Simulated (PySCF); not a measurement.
# The cost of calculations on C5H4Cl

C5H4Cl (SMILES Cl[c-]1cccc1) has 10 atoms, and is taken here with a charge of −1 and with spin multiplicity 1. A TDDFT calculation at the PBE0/def2-SVPD level (159 basis functions) took 23 s in PySCF, on 1 thread of an Arm Neoverse N1. Every run below took under a minute.

Neighbour distances: C–Cl 1.75 Å, C–C 1.39 Å, C–H 1.08 Å. TDDFT calculations with polarisability, computed with PySCF 2.14.0 (with in-house routines). Settings: density fitting. Each run used 1 thread of an Arm Neoverse N1.
- LC-ωPBE (3-21G, 66 functions; 3 singlets; continuum solvent, cyclohexane): 7.1 s; lowest singlet excitation 6.13 eV, HOMO–LUMO gap 12.04 eV
- PBE0 (def2-SVPD, 159 functions; 6 singlets and 2 triplets; also fields on a grid): 23 s; lowest singlet excitation 3.94 eV, HOMO–LUMO gap 4.93 eV

No ratio is drawn from the two times, since the runs differ in settings.

Times are wall-clock times, each measured once on a shared host, where other jobs can slow it. Results belong to these settings; their convergence is not shown here.
